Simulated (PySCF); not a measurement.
# Timings for C7H12O: HCTH407 and PBE0

C7H12O (SMILES COCC12CCC1C2) has 20 atoms, and is taken here as neutral and with spin multiplicity 1. A TDDFT calculation at the PBE0/def2-SVPD level (259 basis functions) needed 69 s in PySCF, on 1 thread of an Arm Neoverse V1. Every run below took under five minutes.

Neighbour distances: C–O 1.40 to 1.41 Å, C–C 1.50 to 1.54 Å, C–H 1.08 to 1.10 Å. TDDFT calculations with polarisability, run with PySCF 2.14.0 (with in-house routines). Settings: density fitting. Hardware for each run: 1 thread of an Arm Neoverse V1.

| Method | Basis | Lowest singlet excitation (eV) | HOMO–LUMO gap (eV) | Wall time | Notes |
| --- | --- | --- | --- | --- | --- |
| HCTH407 | def2-SVP (172 functions) | 6.71 | 6.59 | 33 s | 1 singlet and 5 triplets; Tamm–Dancoff |
| PBE0 | def2-SVPD (259 functions) | 6.93 | 8.06 | 69 s | 6 singlets and 2 triplets; also fields on a grid |

No ratio is drawn from the two times, since the runs differ in settings.

Each time is the wall time of a single run on a shared host, where other jobs can slow it. Results belong to these settings; their convergence is not shown here.
